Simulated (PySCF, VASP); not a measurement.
# Timings for Si2H3Cl3: G₀W₀@PBE0 and more

The system is Si2H3Cl3 in a periodic box. A run at the G₀W₀@PBE0 level (8 atoms, 1×1×1 k mesh) took 33 s in PySCF, on 2 threads of an Intel Xeon Platinum 8488C (Sapphire Rapids), building on an earlier run.

Cell: 8 atoms, edges of 12.000, 13.000 and 15.000 Å, angles of 90°. Single points, computed with PySCF 2.14.0. Settings: Gaussian basis def2-svp (all-electron); a 1×1×1 k mesh; no spin polarisation; integrals read from an earlier run. Each one ran with 2 threads of an Intel Xeon Platinum 8488C (Sapphire Rapids).
- RPA@PBE (25 frozen bands; time includes a second solve with a finite-size correction): 47 s; correlation energy −3.334 eV/atom
- G₀W₀@PBE0 (25 frozen bands): 33 s; gap 11.11 eV

No cost ratio is given, because of a start from an earlier run. The 11.11 eV of G₀W₀@PBE0 is a quasiparticle gap; its starting point has 7.32 eV.

The starting cell is the same as above. Relaxation of the atoms, run with VASP 6.6.1. Settings: plane waves to 520 eV with PAW (Cl, H, Si); a 1×1×1 k mesh; no spin polarisation. revPBE result: gap 5.04 eV.

The G₀W₀@PBE0 run was launched with `OMP_NUM_THREADS=2 python -u run.py > log`.

Times are wall-clock times, each measured once on a host shared with other jobs, which makes it rough. Gaps lie between the cell's highest filled and lowest empty level on the k mesh. Results belong to these settings; their convergence is not shown here.
